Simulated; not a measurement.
# C4H6FN at 2 levels of theory: results, times and hardware

C4H6FN (SMILES NC=CC=CF) has 12 atoms, and is taken here as neutral and with spin multiplicity 1. A run at the r²SCAN-D4/def2-SVP level (114 basis functions) took 2.3 s, on 2 threads of an Arm Neoverse V2.

Neighbour distances include: C–F 1.35 Å, C–N 1.37 Å, C–C 1.33 to 1.43 Å, N–H 1.01 Å. Single points, run with an electronic-structure code. Each one ran with 2 threads of an Arm Neoverse V2.
- r²SCAN-D4 (def2-SVP, 114 functions; no search from other starts): 2.3 s; energy −310.18539 hartree, HOMO–LUMO gap 3.88 eV
- HF (STO-3G, 36 functions): 0.14 s; energy −304.79397 hartree

No cost ratio is given, since the runs differ in settings.

The r²SCAN-D4/def2-SVP run was launched with `dft run input.yaml --threads 2 --pin off --max-ram 5220MiB --events-out events.jsonl --progress --plain --runs-dir runs`.

Times are wall-clock times, each measured once on a shared host, where other jobs can slow it. The program was a development build of December 2026, and later builds may differ in speed. Unless noted, its times include a search for a lower state from other starts. Results belong to these settings; their convergence is not shown here.
